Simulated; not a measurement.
# GaBH2ClF at 3 levels of theory: results, times and hardware

GaBH2ClF has 6 atoms, and is taken here as neutral and with spin multiplicity 1. A run at the CCSD(T)/def2-TZVP level (159 basis functions) needed 20 s, on 2 threads of an Intel Xeon 6975P-C (Granite Rapids). Every run below took under a minute.

Neighbour distances include: Ga–Cl 2.48 Å, Ga–F 2.13 Å, B–Cl 2.02 Å, B–F 1.47 Å. Single points, computed with an electronic-structure code. Hardware for each run: 2 threads of an Intel Xeon 6975P-C (Granite Rapids).
- PBE0 (def2-TZVPD, 195 functions; also forces): 5.1 s; energy −2510.57978 hartree, HOMO–LUMO gap 5.97 eV, dipole 3.18 D
- CCSD(T) (def2-TZVP, 159 functions; 16 frozen orbitals): 20 s; energy −2509.01124 hartree, correlation energy −0.81010 hartree

No cost ratio is given, since the runs differ in settings.

Another geometry was used too. Neighbour distances include: Ga–Cl 2.46 Å, Ga–F 2.22 Å, B–Cl 1.87 Å, B–F 1.50 Å. Single point, computed with an electronic-structure code. Settings: def2-SVP (88 functions); no search from other starts. r²SCAN-D4 took 0.85 s on 2 threads of an Intel Xeon 6975P-C (Granite Rapids). Result: energy −2510.45805 hartree, HOMO–LUMO gap 4.20 eV.

The CCSD(T)/def2-TZVP run was launched with `dft run input.yaml --threads 2 --pin off --max-ram 4350MiB --events-out events.jsonl --progress --plain --runs-dir runs`.

Times are wall-clock times, each measured once on a host shared with other jobs, which makes it rough. The program was a development build of December 2026, and later builds may differ in speed. Unless noted, its times include a search for a lower state from other starts. The results hold for the settings shown, and need not be converged.
